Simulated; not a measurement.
Timings for CH3AlFI: PBE, CCSD(T) and more

CH3AlFI (SMILES [CH3][Al]([F])[I]) has 7 atoms, and is taken here as neutral and with spin multiplicity 1. A run at the CCSD(T)/def2-SVP level (87 basis functions) finished in 28 s, on 1 thread of an Arm Neoverse V1.

Neighbour distances: Al–I 2.46 Å, Al–F 1.65 Å, Al–C 1.93 Å, C–H 1.09 Å. Single points, run with an electronic-structure code. Settings: def2-SVP (87 functions); core potential. Each one ran with 1 thread of an Arm Neoverse V1.

Method   Energy (hartree)  Correlation energy (hartree)  HOMO–LUMO gap (eV)  Wall time  Notes
PBE      −679.53730        –                             5.04                7.2 s
SVWN5    −677.36806        –                             4.96                4.8 s
r²SCAN   −679.86761        –                             5.67                16 s
HF       −677.59061        –                             12.31               3.3 s
B3LYP    −679.96011        –                             6.47                9.9 s
BHLYP    −679.73731        –                             8.69                11 s
PBE0     −679.59899        –                             6.95                9.9 s
B2PLYP   −679.32253        –                             –                   13 s       11 frozen orbitals
MP2      −678.09781        −0.50720                      –                   4.2 s      11 frozen orbitals
RPA@PBE  −678.35416        −0.79763                      –                   14 s       11 frozen orbitals
CCSD(T)  −678.13769        −0.54708                      –                   28 s       11 frozen orbitals

With matching settings and hardware, PBE0 took about 1.4 times as long as PBE, B2PLYP about 1.8 times and MP2 about 0.58 times. A ratio under one can come from fewer iterations or a quieter host. No ratio to PBE is drawn for RPA@PBE or CCSD(T), because of different settings or searches for a lower state. MP2 gives 93 % of the correlation energy of CCSD(T).

The CCSD(T) run was launched with:
    dft run run.yaml --threads 1 --pin off --max-ram 2610MiB --events-out events.jsonl --progress --plain --runs-dir runs

Each time is the wall time of a single run on a shared host, where other jobs can slow it. The times of the program are those of a development build of December 2026. Unless noted, its times include a search for a lower state from other starts. The results hold for the settings shown, and need not be converged.
